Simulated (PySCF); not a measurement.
What OPBE and PBE0 cost for C2H5F3P2Si

C2H5F3P2Si (SMILES FC(F)(F)P=PC[SiH3]) has 13 atoms, and is taken here as neutral and with spin multiplicity 1. An NMR calculation at the PBE0/pcSseg-1 level (182 basis functions) finished in 21 s in PySCF, on 1 thread of an Arm Neoverse V1.

Neighbour distances include: P–P 2.03 Å, C–P 1.84 to 1.88 Å, Si–C 1.92 Å, C–F 1.34 to 1.35 Å. NMR calculations, computed with PySCF 2.14.0 (with in-house routines). Settings: pcSseg-1 (182 functions); density fitting. Hardware for each run: 1 thread of an Arm Neoverse V1.

Method  Mean C shielding (ppm)  Mean H shielding (ppm)  HOMO–LUMO gap (eV)  Wall time  Notes
OPBE    104.8                   27.93                   2.72                34 s       also field gradients and a triplet excitation
PBE0    103.5                   28.07                   4.50                21 s

No ratio is drawn from the two times, since the runs differ in settings.

Times are wall-clock times, each measured once on a shared host, where other jobs can slow it. The results hold for the settings shown, and need not be converged.
